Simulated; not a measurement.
C3H5Ge at 3 levels of theory: results, times and hardware

C3H5Ge (SMILES [CH2]1[CH]2[CH2][Ge-]12) has 9 atoms, and is taken here with a charge of −1 and with spin multiplicity 1. A run at the CCSD(T)/def2-SVPD level (138 basis functions) finished in 24 s, on 2 threads of an Intel Xeon at 2.5 GHz (Skylake/Cascade Lake). Every run below took under a minute.

Neighbour distances: Ge–C 2.01 to 2.09 Å, C–C 1.48 Å, C–H 1.10 to 1.11 Å. Single points, run with an electronic-structure code. Hardware for each run: 2 threads of an Intel Xeon at 2.5 GHz (Skylake/Cascade Lake).

Method   Basis                        Energy (hartree)  Correlation energy (hartree)  Wall time  Notes
MP2      def2-TZVPPD (250 functions)  −2192.62603       −0.78903                      18 s       12 frozen orbitals
CCSD(T)  def2-SVPD (138 functions)    −2192.18948       −0.74113                      24 s       12 frozen orbitals

No ratio is drawn from the two times, since the runs differ in settings.

Another geometry was used too. Neighbour distances: Ge–C 1.94 to 2.02 Å, C–C 1.49 Å, C–H 1.10 Å. Single point, computed with an electronic-structure code. Settings: def2-SVPD (138 functions); no search from other starts. r²SCAN-D4 took 4.2 s on 2 threads of an Intel Xeon at 2.5 GHz (Skylake/Cascade Lake). Result: energy −2193.86879 hartree.

The CCSD(T)/def2-SVPD run was launched with:
    dft run input.yaml --threads 2 --pin off --max-ram 4350MiB --events-out events.jsonl --progress --plain --runs-dir runs

Each time is the wall time of a single run on a host shared with other jobs, which makes it rough. The program was a development build of December 2026, and later builds may differ in speed. Unless noted, its times include a search for a lower state from other starts. The results hold for the settings shown, and need not be converged.
